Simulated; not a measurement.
# How long does r²SCAN take for Sr2IrO4?

The system is a crystal of composition Sr2IrO4. A run at the r²SCAN level (7 atoms, 12×12×12 k mesh) needed 36 s, on 2 threads of an Intel Xeon at 2.8 GHz (Skylake/Cascade Lake). Every run below took under a minute.

Cell: 7 atoms, space group I4/mmm, edges of 6.900 Å, angles of 147°, 147° and 47.3°, 13.85 Å³ per atom. Single points with forces and stress, computed with an electronic-structure code. Settings: a 12×12×12 k mesh; no spin polarisation. Each run used 2 threads of an Intel Xeon at 2.8 GHz (Skylake/Cascade Lake).
- PBE (plane waves to 420 eV with PAW; also populations and fields on a grid): 25 s; no gap, pressure 3.1 GPa, largest force 0.192 eV/Å
- r²SCAN (plane waves to 500 eV with PAW): 36 s; no gap, pressure −0.4 GPa, largest force 0.019 eV/Å

No ratio is drawn from the two times, since the runs differ in settings.

The r²SCAN run was launched with `dft run input.yaml --threads 2 --pin off --max-ram 5120MiB --backend cpu --events-out ev --progress --plain --runs-dir out`.

Times are wall-clock times, each measured once on a host shared with other jobs, which makes it rough. The times of the program are those of a development build of December 2026. Results belong to these settings; their convergence is not shown here.
